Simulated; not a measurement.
The cost of calculations on SnSiS2

SnSiS2 (SMILES S=[Si]1[S]=[Sn]1) has 4 atoms, and is taken here as neutral and with spin multiplicity 3, which need not be its ground state. A run at the r²SCAN-D4/def2-SVP level (80 basis functions) needed 3.3 s, on 2 threads of an Arm Neoverse V1. Every run below took under a minute.

Neighbour distances: Sn–S 2.39 Å, Sn–Si 2.67 Å, Si–S 2.05 to 2.37 Å. Single points, run with an electronic-structure code. Settings: unrestricted. Each run used 2 threads of an Arm Neoverse V1.

Method     Basis                    Energy (hartree)  Wall time  Notes
r²SCAN-D4  def2-SVP (80 functions)  −1299.87864       3.3 s      no search from other starts; core potential
HF         STO-3G (54 functions)    −7035.20586       12 s

No cost ratio is given, since the runs differ in settings. ⟨S²⟩ of the unrestricted determinant reaches 2.20, against 2.00 for a pure spin state.

The r²SCAN-D4/def2-SVP run was launched with:
    dft run input.yaml --threads 2 --pin off --max-ram 4350MiB --events-out events.jsonl --progress --plain --runs-dir runs

Each time is the wall time of a single run on a shared host, where other jobs can slow it. The program was a development build of December 2026, and later builds may differ in speed. Unless noted, its times include a search for a lower state from other starts. Results belong to these settings; their convergence is not shown here.
